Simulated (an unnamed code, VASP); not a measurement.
# W4Cu: results and run times by method

The system is a crystal of composition W4Cu. A run at the r²SCAN level (5 atoms, 14×14×14 k mesh) took 83 s in the unnamed code, on 1 thread of an Arm Neoverse V2.

Starting cell: 5 atoms, space group I4/mmm, edges of 5.464 Å, angles of 131.6°, 131.6° and 70.8°, 17.85 Å³ per atom. Relaxation of cell and atoms, run with VASP 6.6.1. Settings: plane waves to 600 eV with PAW (Cu, W_sv); a 5×5×5 k mesh; no spin polarisation; PBE. Result: relaxed volume 16.80 Å³/atom, no gap.

Another cell: 5 atoms, space group I4/mmm, edges of 7.718 Å, angles of 155.8°, 155.8° and 34.4°, 15.40 Å³ per atom. Single point with forces and stress, computed with the unnamed code. Settings: plane waves to 500 eV with PAW; a 14×14×14 k mesh; no spin polarisation. r²SCAN took 83 s on 1 thread of an Arm Neoverse V2. Result: no gap, pressure −4.7 GPa, largest force 0.100 eV/Å.

The r²SCAN run was launched with `dft run input.yaml --threads 1 --pin off --max-ram 2560MiB --backend cpu --events-out ev --progress --plain --runs-dir out`.

Times are wall-clock times, each measured once on a host shared with other jobs, which makes it rough. The unnamed code was a development build of December 2026, and later builds may differ in speed. The results hold for the settings shown, and need not be converged.
